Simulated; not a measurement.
What PBE and CCSD(T) cost for C2H6FNOSi

C2H6FNOSi has 12 atoms, and is taken here as neutral and with spin multiplicity 1. A run at the CCSD(T)/def2-TZVPP level (281 basis functions) needed 4.3 min, on 4 threads of an Arm Neoverse V2. Every run below took under five minutes.

Neighbour distances include: Si–F 1.59 Å, Si–O 1.65 Å, Si–N 1.68 Å, Si–C 1.86 to 2.26 Å. Single points, run with an electronic-structure code. Hardware for each run: 4 threads of an Arm Neoverse V2.

Method     Basis                       Energy (hartree)  Correlation energy (hartree)  HOMO–LUMO gap (eV)  Dipole (D)  Wall time  Notes
PBE-D4     def2-TZVPP (281 functions)  −598.92683        –                             6.46                2.34        2.7 s      also forces
r²SCAN-D4  def2-TZVPP (281 functions)  −599.24052        –                             7.52                2.39        4.9 s      also forces
PBE0-D4    def2-TZVPP (281 functions)  −598.96977        –                             8.75                –           3.0 s
ωB97M-V    def2-TZVPP (281 functions)  −599.29889        –                             12.50               2.42        12 s       also forces
ωB97X-V    def2-TZVPP (281 functions)  −599.27522        –                             13.08               –           8.0 s
B2PLYP     def2-TZVPP (281 functions)  −599.08423        –                             –                   –           6.0 s      10 frozen orbitals
MP2        def2-QZVPP (535 functions)  −598.45994        −1.23573                      –                   –           24 s       10 frozen orbitals
CCSD(T)    def2-TZVPP (281 functions)  −598.42010        −1.22021                      –                   –           4.3 min    10 frozen orbitals

With matching settings and hardware, r²SCAN-D4/def2-TZVPP took about 1.9 times as long as PBE-D4/def2-TZVPP, and ωB97M-V/def2-TZVPP about 4.3 times. No ratio to PBE-D4/def2-TZVPP is drawn for the other higher levels, since the runs differ in settings.

The CCSD(T)/def2-TZVPP run was launched with:
    dft run in.yaml --threads 4 --pin off --events-out ev --progress --plain --max-ram 10444MiB

Times are wall-clock times, each measured once on a host shared with other jobs, which makes it rough. The program was a development build of December 2026, and later builds may differ in speed. Unless noted, its times include a search for a lower state from other starts. The results hold for the settings shown, and need not be converged.
